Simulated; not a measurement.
# How long does CCSD(T) take for C3H4Be?

C3H4Be (SMILES [BeH][C]#CC) has 8 atoms, and is taken here as neutral and with spin multiplicity 1. A run at the CCSD(T)/def2-TZVP level (136 basis functions) needed 23 s, on 1 thread of an Arm Neoverse V2. Every run below took under a minute.

Neighbour distances: C–C 1.23 to 1.45 Å, Be–C 1.62 Å, C–H 1.10 Å, Be–H 1.33 Å. Single points, run with an electronic-structure code. Hardware for each run: 1 thread of an Arm Neoverse V2.
- PBE0 (def2-TZVPD, 169 functions; also forces): 4.5 s; energy −131.27729 hartree, HOMO–LUMO gap 6.86 eV, dipole 2.23 D
- CCSD(T) (def2-TZVP, 136 functions; 3 frozen orbitals): 23 s; energy −131.15606 hartree, correlation energy −0.59019 hartree

No cost ratio is given, since the runs differ in settings.

Another geometry was used too. Neighbour distances: C–C 1.21 to 1.45 Å, Be–C 1.66 Å, C–H 1.09 Å, Be–H 1.28 Å. Single point, run with an electronic-structure code. Settings: def2-SVP (71 functions); no search from other starts. r²SCAN-D4 took 1.4 s on 1 thread of an Arm Neoverse V2. Result: energy −131.22033 hartree.

The CCSD(T)/def2-TZVP run was launched with `dft run input.yaml --threads 1 --pin off --max-ram 2610MiB --events-out events.jsonl --progress --plain --runs-dir runs`.

Each time is the wall time of a single run on a shared host, where other jobs can slow it. The program was a development build of December 2026, and later builds may differ in speed. Unless noted, its times include a search for a lower state from other starts. The results hold for the settings shown, and need not be converged.
